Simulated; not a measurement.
# How long does r²SCAN take for AlSiH2O2?

AlSiH2O2 (SMILES [OH][Al]1[O][SiH]1) has 6 atoms, and is taken here as neutral and with spin multiplicity 2. A run at the r²SCAN-D4/def2-SVP level (74 basis functions) needed 9.3 s, on 1 thread of an AMD EPYC (Zen 3). Every run below took under ten seconds.

Neighbour distances include: Al–Si 2.43 Å, Si–O 1.62 Å, Al–O 1.66 to 1.82 Å, Si–H 1.49 Å. Single points, run with an electronic-structure code. Settings: unrestricted. Each one ran with 1 thread of an AMD EPYC (Zen 3).
- r²SCAN-D4 (def2-SVP, 74 functions; no search from other starts): 9.3 s; energy −683.18958 hartree
- HF (STO-3G, 30 functions): 1.1 s; energy −673.38352 hartree

No ratio is drawn from the two times, since the runs differ in settings.

The r²SCAN-D4/def2-SVP run was launched with `dft run input.yaml --threads 1 --pin off --max-ram 2610MiB --events-out events.jsonl --progress --plain --runs-dir runs`.

Each time is the wall time of a single run on a shared host, where other jobs can slow it. The times of the program are those of a development build of December 2026. Unless noted, its times include a search for a lower state from other starts. The results hold for the settings shown, and need not be converged.
